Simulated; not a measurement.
# The cost of calculations on AlSi2NH6Cl2

AlSi2NH6Cl2 (SMILES [SiH3][N]([SiH3])[Al]([Cl])[Cl]) has 12 atoms, and is taken here as neutral and with spin multiplicity 3, which need not be its ground state. A run at the ωB97/pcseg-2 level (284 basis functions) finished in 20 s, on 4 threads of an Arm Neoverse V2. Every run below took under a minute.

Neighbour distances: Al–Cl 2.08 Å, Si–N 1.74 Å, Al–N 1.77 Å, Si–H 1.48 to 1.49 Å. Single points, computed with an electronic-structure code. Hardware for each run: 4 threads of an Arm Neoverse V2.

| Method | Basis | Energy (hartree) | Dipole (D) | Wall time | Notes |
| --- | --- | --- | --- | --- | --- |
| r²SCAN | cc-pVTZ-DK (284 functions) | −1804.64275 | – | 41 s | unrestricted; density fitting |
| ωB97 | pcseg-2 (284 functions) | −1804.29449 | 5.34 | 20 s | restricted open-shell; scalar-relativistic; also forces |

No cost ratio is given, since the runs differ in settings.

The ωB97/pcseg-2 run was launched with `dft run in.yaml --threads 4 --pin off --events-out ev --progress --plain --max-ram 11315MiB`.

Each time is the wall time of a single run on a host shared with other jobs, which makes it rough. The times of the program are those of a development build of December 2026. Unless noted, its times include a search for a lower state from other starts. The results hold for the settings shown, and need not be converged.
